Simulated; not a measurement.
# How long does PBE0 take for C4H3F2N?

C4H3F2N (SMILES Fc1c[nH]c(F)c1) has 10 atoms, and is taken here as neutral and with spin multiplicity 3, which need not be its ground state. A run at the PBE0/def2-SVPD level (170 basis functions) needed 8.1 s, on 2 threads of an Intel Xeon Platinum 8375C (Ice Lake). Every run below took under ten seconds.

Neighbour distances include: C–F 1.32 Å, C–N 1.35 to 1.38 Å, C–C 1.37 to 1.42 Å, N–H 1.01 Å. Single point, computed with an electronic-structure code. Settings: def2-SVPD (170 functions); unrestricted. PBE0 took 8.1 s on 2 threads of an Intel Xeon Platinum 8375C (Ice Lake). Result: energy −407.77050 hartree.

Another geometry was used too. Neighbour distances include: C–F 1.33 to 1.34 Å, C–N 1.35 to 1.37 Å, C–C 1.36 to 1.41 Å, N–H 1.01 Å. Single point, run with an electronic-structure code. Settings: def2-SVP (113 functions); unrestricted; no search from other starts. r²SCAN-D4 took 3.0 s on 2 threads of an Intel Xeon Platinum 8375C (Ice Lake). Result: energy −407.96425 hartree.

The PBE0/def2-SVPD run was launched with `dft run input.yaml --threads 2 --pin off --max-ram 5220MiB --events-out events.jsonl --progress --plain --runs-dir runs`.

Each time is the wall time of a single run on a host shared with other jobs, which makes it rough. The times of the program are those of a development build of December 2026. Unless noted, its times include a search for a lower state from other starts. The results hold for the settings shown, and need not be converged.
